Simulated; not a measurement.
# C2SeTe at 2 levels of theory: results, times and hardware

C2SeTe (SMILES [Se]=C=C=[Te]) has 4 atoms, and is taken here as neutral and with spin multiplicity 3, which need not be its ground state. A run at the PBE0/def2-TZVPD level (190 basis functions) took 16 s, on 2 threads of an Arm Neoverse V1. Every run below took under a minute.

Neighbour distances: C–Te 1.95 Å, C–Se 1.74 Å, C–C 1.28 Å. Single point with forces, computed with an electronic-structure code. Settings: def2-TZVPD (190 functions); unrestricted; core potential. PBE0 took 16 s on 2 threads of an Arm Neoverse V1. Result: energy −2745.37042 hartree, dipole 1.19 D.

Another geometry was used too. Neighbour distances: C–Te 1.96 Å, C–Se 1.73 Å, C–C 1.24 Å. Single point, computed with an electronic-structure code. Settings: def2-SVP (86 functions); unrestricted; no search from other starts; core potential. r²SCAN-D4 took 2.9 s on 2 threads of an Arm Neoverse V1. Result: energy −2745.41001 hartree.

The PBE0/def2-TZVPD run was launched with `dft run input.yaml --threads 2 --pin off --max-ram 4350MiB --events-out events.jsonl --progress --plain --runs-dir runs`.

Each time is the wall time of a single run on a host shared with other jobs, which makes it rough. The times of the program are those of a development build of December 2026. Unless noted, its times include a search for a lower state from other starts. The results hold for the settings shown, and need not be converged.
